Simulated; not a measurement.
What PBE and CCSD(T) cost for C4H5

C4H5 has 9 atoms, and is taken here as neutral and with spin multiplicity 2. A run at the CCSD(T)/def2-TZVPP level (194 basis functions) finished in 1.7 min, on 4 threads of an Arm Neoverse V2.

Neighbour distances: C–C 1.20 to 1.30 Å, C–H 1.06 to 1.09 Å. No bond of normal length joins C2H2 and C2H3, which come within 2.60 Å. Single points, run with an electronic-structure code. Settings: unrestricted. Each run used 4 threads of an Arm Neoverse V2.

Method     Basis                       Energy (hartree)  Correlation energy (hartree)  Wall time  Notes
BLYP-D4    def2-TZVPP (194 functions)  −155.24020        –                             1.4 s
PBE-D4     def2-TZVPP (194 functions)  −155.07863        –                             1.6 s
B97M-V     def2-TZVPP (194 functions)  −155.29378        –                             6.0 s
r²SCAN-D4  def2-TZVPP (194 functions)  −155.19371        –                             2.9 s
HF         STO-3G (25 functions)       −152.28528        –                             0.15 s
B3LYP-D4   def2-TZVPP (194 functions)  −155.31080        –                             1.9 s
PBE0-D4    def2-TZVPP (194 functions)  −155.09268        –                             1.8 s
ωB97M-V    def2-TZVPP (194 functions)  −155.21356        –                             5.5 s
B2PLYP     def2-TZVPP (194 functions)  −155.15088        –                             3.2 s      4 frozen orbitals
MP2        def2-QZVPP (378 functions)  −154.91532        −0.63442                      15 s       4 frozen orbitals
RPA@PBE    def2-TZVPP (194 functions)  −155.25947        −1.02431                      3.2 s      4 frozen orbitals
CCSD(T)    def2-TZVPP (194 functions)  −154.94461        −0.67052                      1.7 min    4 frozen orbitals

No ratio to PBE-D4/def2-TZVPP is drawn for the higher levels, because of different settings or searches for a lower state. ⟨S²⟩ of the unrestricted determinant reaches 1.19, against 0.75 for a pure spin state.

The CCSD(T)/def2-TZVPP run was launched with:
    dft run in.yaml --threads 4 --pin off --events-out ev --progress --plain --max-ram 9574MiB

Each time is the wall time of a single run on a host shared with other jobs, which makes it rough. The times of the program are those of a development build of December 2026. Unless noted, its times include a search for a lower state from other starts. Results belong to these settings; their convergence is not shown here.
